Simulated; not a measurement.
How long does HSE06 take for B17N18?

The system is a supercell of composition B17N18 with a charge of −3 per cell. A run at the HSE06 level (35 atoms, 1×1×1 shifted k mesh) took 10 s, on one NVIDIA H100 GPU and 2 threads of an AMD EPYC 7R13 (Zen 3). Every run below took under a minute.

Cell: 35 atoms, edges of 7.465, 7.465 and 6.495 Å, angles of 90°, 90° and 120°, 8.96 Å³ per atom. Single points with forces, computed with an electronic-structure code. Settings: no spin polarisation. Each one ran with one NVIDIA H100 GPU and 2 threads of an AMD EPYC 7R13 (Zen 3).

Method  Basis                         k mesh         Gap (eV)  Largest force (eV/Å)  Wall time
LDA     PAW (an earlier set), 420 eV  1×1×1 shifted  1.97      0.425                 3.1 s
PBE     PAW (an earlier set), 420 eV  2×2×2 shifted  2.07      0.281                 3.7 s
r²SCAN  PAW (an earlier set), 500 eV  1×1×1 shifted  2.61      0.329                 3.4 s
HSE06   PAW (an earlier set), 420 eV  1×1×1 shifted  3.57      0.444                 10 s

No ratio to PBE is drawn for r²SCAN or HSE06, since the runs differ in settings. From LDA to HSE06 the gap goes from 1.97 to 3.57 eV.

Each time is the wall time of a single run on a shared host, where other jobs can slow it. Other jobs may have used the GPU too. The program was a development build of December 2026, and later builds may differ in speed. Gaps lie between the cell's highest filled and lowest empty level on the k mesh. The 1×1×1 mesh is coarse, and a denser one would cost more. Results belong to these settings; their convergence is not shown here.
